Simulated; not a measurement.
# How long does CCSDT(Q) take for BGeO?

BGeO has 3 atoms, and is taken here as neutral and with spin multiplicity 2. A run at the CCSDT(Q)/cc-pVTZ level (103 basis functions) finished in 57 s, on one NVIDIA H100 GPU and 2 threads of an AMD EPYC 7R13 (Zen 3).

Neighbour distances: Ge–O 1.83 Å, B–O 1.28 Å. Single points, computed with an electronic-structure code. Settings: unrestricted.

| Method | Basis | Energy (hartree) | Correlation energy (hartree) | Wall time | Hardware | Notes |
| --- | --- | --- | --- | --- | --- | --- |
| BLYP | cc-pVTZ (103 functions) | −2177.15493 | – | 4.0 s | 1 × NVIDIA H100 + 2 threads, AMD EPYC 7R13 (Zen 3) |  |
| PBE | cc-pVTZ (103 functions) | −2176.66673 | – | 3.9 s | 1 × NVIDIA H100 + 2 threads, AMD EPYC 7R13 (Zen 3) |  |
| r²SCAN | cc-pVTZ (103 functions) | −2177.03165 | – | 6.0 s | 1 × NVIDIA H100 + 2 threads, AMD EPYC 7R13 (Zen 3) |  |
| HF | cc-pVTZ (103 functions) | −2174.97304 | – | 6.5 s | 1 thread, AMD EPYC 7R13 (Zen 3) |  |
| B3LYP | cc-pVTZ (103 functions) | −2177.15443 | – | 2.6 s | 1 × NVIDIA H100 + 2 threads, AMD EPYC 7R13 (Zen 3) |  |
| PBE0 | cc-pVTZ (103 functions) | −2176.71854 | – | 2.3 s | 1 × NVIDIA H100 + 2 threads, AMD EPYC 7R13 (Zen 3) |  |
| ωB97M-V | cc-pVTZ (103 functions) | −2176.96978 | – | 4.0 s | 1 × NVIDIA H100 + 2 threads, AMD EPYC 7R13 (Zen 3) |  |
| B2PLYP | cc-pVTZ (103 functions) | −2176.62487 | – | 3.2 s | 1 × NVIDIA H100 + 2 threads, AMD EPYC 7R13 (Zen 3) | 16 frozen orbitals |
| MP2 | def2-SVP (60 functions) | −2174.84238 | −0.29350 | 2.1 s | 1 thread, Arm Neoverse V2 | 16 frozen orbitals |
| RPA@PBE | cc-pVTZ (103 functions) | −2175.55302 | −0.62473 | 4.4 s | 1 × NVIDIA H100 + 2 threads, AMD EPYC 7R13 (Zen 3) | 16 frozen orbitals |
| CCSD(T) | cc-pVTZ (103 functions) | −2175.37909 | −0.40603 | 4.7 s | 1 × NVIDIA H100 + 2 threads, AMD EPYC 7R13 (Zen 3) | 16 frozen orbitals |
| CCSDT(Q) | cc-pVTZ (103 functions) | −2175.38070 | −0.40763 | 57 s | 1 × NVIDIA H100 + 2 threads, AMD EPYC 7R13 (Zen 3) | 16 frozen orbitals |

No ratio to PBE/cc-pVTZ is drawn for the higher levels, because of different hardware or settings or searches for a lower state. CCSDT(Q)/cc-pVTZ lies 1.61 millihartree below CCSD(T)/cc-pVTZ. A busy host probably lengthened the run of ωB97M-V/cc-pVTZ.

The CCSDT(Q)/cc-pVTZ run was launched with `dft run in.yaml --threads 2 --pin off --events-out ev --progress --plain --max-ram 16896MiB --backend cuda --devices 0, --max-vram 18GiB`.

Each time is the wall time of a single run on a host shared with other jobs, which makes it rough. Other jobs may have used the GPU too. The program was a development build of December 2026, and later builds may differ in speed. Unless noted, its times include a search for a lower state from other starts. The results hold for the settings shown, and need not be converged.
